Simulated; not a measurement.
# What PBE and CCSD(T) cost for TaSe2

TaSe2 has 3 atoms, and is taken here with a charge of +1 and with spin multiplicity 1. A run at the CCSD(T)/def2-TZVPP level (152 basis functions) finished in 32 s, on 4 threads of an AMD EPYC 7B13 (Zen 3), building on an earlier run. Every run below took under a minute.

Neighbour distances: Ta–Se 2.38 Å, Se–Se 2.35 Å. Single points, computed with an electronic-structure code. Settings: no search from other starts; core potential; started from an earlier run. Hardware for each run: 4 threads of an AMD EPYC 7B13 (Zen 3).

| Method | Basis | Energy (hartree) | Correlation energy (hartree) | HOMO–LUMO gap (eV) | Wall time | Notes |
| --- | --- | --- | --- | --- | --- | --- |
| PBE-D4 | def2-TZVP (136 functions) | −4859.15328 | – | 0.31 | 1.3 s | also forces |
| r²SCAN-D4 | def2-TZVP (136 functions) | −4859.82516 | – | 0.67 | 2.4 s |  |
| CAM-B3LYP-D4 | def2-TZVP (136 functions) | −4860.00629 | – | 4.92 | 2.3 s |  |
| LC-ωPBE | def2-TZVP (136 functions) | −4859.13886 | – | 7.48 | 3.6 s |  |
| PBE0-D4 | def2-TZVP (136 functions) | −4859.24611 | – | 2.41 | 2.0 s |  |
| CCSD(T) | def2-TZVPP (152 functions) | −4856.72496 | −0.93482 | – | 32 s | 18 frozen orbitals |

No ratio to PBE-D4/def2-TZVP is drawn for the higher levels, since the runs differ in settings. The T1 diagnostic reaches 0.048, so coupled cluster is less dependable here than usual.

The CCSD(T)/def2-TZVPP run was launched with `dft run in.yaml --threads 4 --pin off --events-out ev --progress --plain --max-ram 3916MiB`.

Times are wall-clock times, each measured once on a shared host, where other jobs can slow it. The times of the program are those of a development build of December 2026. Results belong to these settings; their convergence is not shown here.
